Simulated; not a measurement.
# Pd3H4: results and run times by method

Pd3H4 has 7 atoms, and is taken here with a charge of −1 and with spin multiplicity 2. A run at the RPA@PBE/def2-TZVPD level (156 basis functions) needed 8.0 s, on 4 threads of an Arm Neoverse V2, building on an earlier run. Every run below took under a minute.

Neighbour distances: Pd–Pd 2.71 to 2.76 Å, Pd–H 1.60 to 1.84 Å. Single points, computed with an electronic-structure code. Settings: unrestricted. Each one ran with 4 threads of an Arm Neoverse V2.

| Method | Basis | Energy (hartree) | Correlation energy (hartree) | Wall time | Notes |
| --- | --- | --- | --- | --- | --- |
| LDA | def2-TZVPD (156 functions) | −385.55212 | – | 1.7 s | no search from other starts; core potential; started from an earlier run |
| PBE-D4 | def2-TZVPD (156 functions) | −386.28503 | – | 3.9 s | no search from other starts; core potential; started from an earlier run |
| B97M-V | def2-TZVPD (156 functions) | −386.15731 | – | 16 s | no search from other starts; core potential; started from an earlier run |
| r²SCAN | def2-SVP (113 functions) | −386.23559 | – | 20 s | core potential; also forces |
| HF | STO-3G (85 functions) | −14670.20604 | – | 13 s | no search from other starts |
| B3LYP-D4 | def2-TZVPD (156 functions) | −386.34595 | – | 5.5 s | no search from other starts; core potential; started from an earlier run |
| PBE0-D4 | def2-TZVPD (156 functions) | −386.14749 | – | 6.0 s | no search from other starts; core potential; started from an earlier run |
| ωB97X-V | def2-TZVPD (156 functions) | −386.03435 | – | 47 s | no search from other starts; core potential; started from an earlier run |
| MP2 | def2-TZVPD (156 functions) | −384.95218 | −1.57253 | 5.5 s | no frozen orbitals; no search from other starts; core potential; started from an earlier run |
| RPA@PBE | def2-TZVPD (156 functions) | −385.46793 | −2.24828 | 8.0 s | no frozen orbitals; no search from other starts; core potential; started from an earlier run |

No ratio to PBE-D4/def2-TZVPD is drawn for the higher levels, because of different settings or a start from an earlier run. The highest filled level lies above zero in at least one run, where the extra charge is then held only by the finite basis. ⟨S²⟩ of the unrestricted determinant reaches 4.48, against 0.75 for a pure spin state.

The RPA@PBE/def2-TZVPD run was launched with `dft run in.yaml --threads 4 --pin off --events-out ev --progress --plain --max-ram 3916MiB`.

Each time is the wall time of a single run on a host shared with other jobs, which makes it rough. The times of the program are those of a development build of December 2026. Unless noted, its times include a search for a lower state from other starts. Results belong to these settings; their convergence is not shown here.
